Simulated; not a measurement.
# Mo16In6As6: results and run times by method

The system is an interface cell of composition Mo16In6As6. A relaxation of the atoms at the r²SCAN+rVV10 level (28 atoms, 10×8×1 k mesh) finished in 84 s, on one NVIDIA H100 GPU and 2 threads of an AMD EPYC 7R13 (Zen 3).

Starting cell: 28 atoms, edges of 4.300, 6.082 and 32.530 Å, angles of 90°. Relaxation of the atoms, computed with an electronic-structure code. Settings: plane waves to 500 eV with PAW (an earlier set); a 10×8×1 k mesh; no spin polarisation. r²SCAN+rVV10 took 84 s on one NVIDIA H100 GPU and 2 threads of an AMD EPYC 7R13 (Zen 3). Result: no gap.

Another structure of this composition, at the start: 28 atoms, edges of 4.375, 6.187 and 32.302 Å, angles of 90°. Relaxation of the atoms, computed with an electronic-structure code. Further output: fields on a grid. Settings: plane waves to 420 eV with PAW (an earlier set); an 8×6×1 k mesh; no spin polarisation. PBE took 13 min on 4 threads of an Intel Xeon Platinum 8375C (Ice Lake). Result: no gap.

Times are wall-clock times, each measured once on a shared host, where other jobs can slow it. Other jobs may have used the GPU too. The program was a development build of December 2026, and later builds may differ in speed. Results belong to these settings; their convergence is not shown here.
